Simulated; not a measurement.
# What PBE and PBE0 cost for C11H22S

C11H22S (SMILES C=CCCCCCCCCCS) has 34 atoms, and is taken here as neutral and with spin multiplicity 3, which need not be its ground state. A run at the PBE0-D4/def2-SVP level (282 basis functions) finished in 18 s, on 4 threads of an Arm Neoverse V2. Every run below took under a minute.

Neighbour distances: C–S 1.83 Å, C–C 1.34 to 1.53 Å, S–H 1.35 Å, C–H 1.09 to 1.11 Å. Single points, run with an electronic-structure code. Settings: def2-SVP (282 functions); unrestricted; no search from other starts. Each run used 4 threads of an Arm Neoverse V2.
- PBE-D4 (started from an earlier run): 11 s; energy −829.23312 hartree
- PBE0-D4: 18 s; energy −829.36168 hartree

No ratio is drawn from the two times, since the runs differ in settings.

The PBE0-D4 run was launched with `dft run in.yaml --threads 4 --pin off --events-out ev --progress --plain --max-ram 6963MiB`.

Times are wall-clock times, each measured once on a host shared with other jobs, which makes it rough. The times of the program are those of a development build of December 2026. Results belong to these settings; their convergence is not shown here.
